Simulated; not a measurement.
# RbNbO2 at 2 levels of theory: results, times and hardware

The system is a crystal of composition RbNbO2. A run at the r²SCAN level (4 atoms, 10×10×6 k mesh) finished in 26 s, on 1 thread of an Intel Xeon at 2.7 GHz. Every run below took under five minutes.

Cell: 4 atoms, space group P-4m2, edges of 3.813, 3.813 and 5.718 Å, angles of 90°, 20.78 Å³ per atom. Single points with forces and stress, run with an electronic-structure code. Settings: a 10×10×6 k mesh; no spin polarisation. Each run used 1 thread of an Intel Xeon at 2.7 GHz.

| Method | Basis | Gap (eV) | Pressure (GPa) | Largest force (eV/Å) | Wall time | Notes |
| --- | --- | --- | --- | --- | --- | --- |
| PBE | PAW, 420 eV | none | 0.0 | 0.000 | 81 s | also bands on a path, DOS, Bader charges, populations and fields on a grid |
| r²SCAN | PAW, 500 eV | 0.19 | −1.6 | 0.101 | 26 s |  |

No ratio is drawn from the two times, since the runs differ in settings.

The r²SCAN run was launched with `dft run input.yaml --threads 1 --pin off --max-ram 2560MiB --backend cpu --events-out ev --progress --plain --runs-dir out`.

Times are wall-clock times, each measured once on a host shared with other jobs, which makes it rough. The program was a development build of December 2026, and later builds may differ in speed. Gaps are read on the k mesh, which can miss the band edges. The results hold for the settings shown, and need not be converged.
